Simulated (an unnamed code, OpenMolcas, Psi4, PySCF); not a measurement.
# What PBE and CCSD(T) cost for InHCl

InHCl (SMILES [Cl][InH]) has 3 atoms, and is taken here as neutral and with spin multiplicity 2. A run at the CCSD(T)/def2-TZVPP level (106 basis functions) needed 46 s in the unnamed code, on 1 thread of an Arm Neoverse V2.

Neighbour distances: In–Cl 2.36 Å, In–H 1.77 Å. Single points, computed with the unnamed code. Settings: unrestricted.

| Method | Basis | Energy (hartree) | Correlation energy (hartree) | Wall time | Hardware | Notes |
| --- | --- | --- | --- | --- | --- | --- |
| PBE | STO-3G (37 functions) | −6139.84401 | – | 3.3 s | 1 thread, Arm Neoverse V1 |  |
| revPBE | STO-3G (37 functions) | −6140.23024 | – | 3.3 s | 1 thread, Arm Neoverse V1 |  |
| r²SCAN | STO-3G (37 functions) | −6140.83229 | – | 8.7 s | 1 thread, Arm Neoverse V1 |  |
| HF | STO-3G (37 functions) | −6138.07545 | – | 0.85 s | 1 thread, Arm Neoverse V1 |  |
| B3LYP | STO-3G (37 functions) | −6140.64263 | – | 3.6 s | 1 thread, Arm Neoverse V1 |  |
| PBE0 | STO-3G (37 functions) | −6140.24595 | – | 3.3 s | 1 thread, Arm Neoverse V1 |  |
| ωB97M-V | STO-3G (37 functions) | −6140.81113 | – | 33 s | 1 thread, Arm Neoverse V1 |  |
| B2PLYP | STO-3G (37 functions) | −6140.02680 | – | 4.2 s | 1 thread, Arm Neoverse V1 | 23 frozen orbitals |
| MP2 | STO-3G (37 functions) | −6138.09640 | −0.02095 | 0.91 s | 1 thread, Arm Neoverse V1 | 23 frozen orbitals |
| RPA@PBE | STO-3G (37 functions) | −6138.12391 | −0.07929 | 4.2 s | 1 thread, Arm Neoverse V1 | 23 frozen orbitals |
| CCSD(T) | STO-3G (37 functions) | −6138.10789 | −0.03244 | 1.2 s | 1 thread, Arm Neoverse V1 | 23 frozen orbitals |
| CCSD(T) | def2-TZVPP (106 functions) | −649.82342 | −0.48598 | 46 s | 1 thread, Arm Neoverse V2 | 9 frozen orbitals; core potential |
| CCSDT | STO-3G (37 functions) | −6138.10816 | −0.03271 | 2.9 s | 1 thread, Arm Neoverse V1 | 23 frozen orbitals |
| CCSDT(Q) | STO-3G (37 functions) | −6138.10819 | −0.03273 | 6.0 s | 1 thread, Arm Neoverse V1 | 23 frozen orbitals |
| full CI | STO-3G (37 functions) | −6138.10817 | – | 2.4 s | 1 thread, Arm Neoverse V1 | 23 frozen orbitals |

No ratio to PBE/STO-3G is drawn for the higher levels, because of different hardware or settings or searches for a lower state. CCSDT(Q)/STO-3G lies 0.30 millihartree below CCSD(T)/STO-3G.

The geometry is the same as above. Single points, computed with Psi4 1.11. Settings: unrestricted; core potential.

| Method | Basis | Energy (hartree) | Correlation energy (hartree) | Dipole (D) | Hardware | Notes |
| --- | --- | --- | --- | --- | --- | --- |
| PBE | def2-TZVPP (106 functions) | −650.77812 | – | 2.60 | 1 thread, Intel Xeon Platinum 8488C (Sapphire Rapids) | also forces |
| r²SCAN | def2-TZVPP (106 functions) | −651.00799 | – | 2.77 | 1 thread, Intel Xeon Platinum 8488C (Sapphire Rapids) |  |
| B3LYP | def2-TZVPP (106 functions) | −651.05186 | – | 2.79 | 1 thread, AMD EPYC 7R43 (Zen 3) |  |
| DSD-PBEP86 | def2-TZVPP (106 functions) | −650.28522 | – | – | 1 thread, AMD EPYC 7R43 (Zen 3) | 9 frozen orbitals; density fitting for correlation |
| MP2 | def2-QZVP (182 functions) | −650.01042 | −0.65894 | – | 1 thread, Intel Xeon Platinum 8259CL (Cascade Lake) | 9 frozen orbitals; density fitting; density fitting for correlation |
| MP3 | def2-TZVPP (106 functions) | −649.80171 | −0.46426 | – | 1 thread, AMD EPYC 7R43 (Zen 3) | 9 frozen orbitals |
| CCSD | def2-TZVPP (106 functions) | −649.80744 | −0.47000 | – | 1 thread, Intel Xeon Platinum 8488C (Sapphire Rapids) | 9 frozen orbitals |

No ratio to PBE/def2-TZVPP is drawn for the higher levels, since the runs differ in hardware or settings.

The geometry is the same as above. Single points, run with OpenMolcas 26.06. Settings: def2-TZVPP (106 functions); unrestricted; core potential. Each run used 1 thread of an Arm Neoverse V2.

| Method | Energy (hartree) | Dipole (D) | Notes |
| --- | --- | --- | --- |
| PBE | −650.77812 | 2.60 | also forces |
| r²SCAN | −651.00777 | 2.77 |  |
| HF | −649.33744 | 3.11 | also forces |
| B3LYP | −651.05186 | 2.79 | also forces |

The geometry is the same as above. Single points, computed with PySCF 2.14.0. Settings: STO-6G (37 functions); unrestricted. Hardware for each run: 1 thread of an Arm Neoverse V1.

| Method | Energy (hartree) | Correlation energy (hartree) | Dipole (D) | Notes |
| --- | --- | --- | --- | --- |
| PBE | −6173.20713 | – | 2.91 |  |
| r²SCAN | −6174.17490 | – | 3.25 |  |
| HF | −6171.26276 | – | 4.17 |  |
| B3LYP | −6173.97858 | – | 3.21 |  |
| B2PLYP | −6173.30916 | – | – | 23 frozen orbitals |
| MP2 | −6171.28344 | −0.02068 | – | 23 frozen orbitals |
| CISD | −6171.29355 | −0.03079 | – | 23 frozen orbitals |
| CCSD(T) | −6171.29466 | −0.03190 | – | 23 frozen orbitals |
| CCSDT | −6171.29493 | −0.03217 | – | 23 frozen orbitals |

CCSDT lies 0.27 millihartree below CCSD(T).

The CCSD(T)/def2-TZVPP run was launched with `dft run job.yaml --threads 1 --pin off --max-ram 3480MiB --events-out events.jsonl --progress --plain --runs-dir runs`.

Each time is the wall time of a single run on a host shared with other jobs, which makes it rough. The times of the unnamed code are those of a development build of December 2026. Unless noted, its times include a search for a lower state from other starts. Results belong to these settings; their convergence is not shown here.
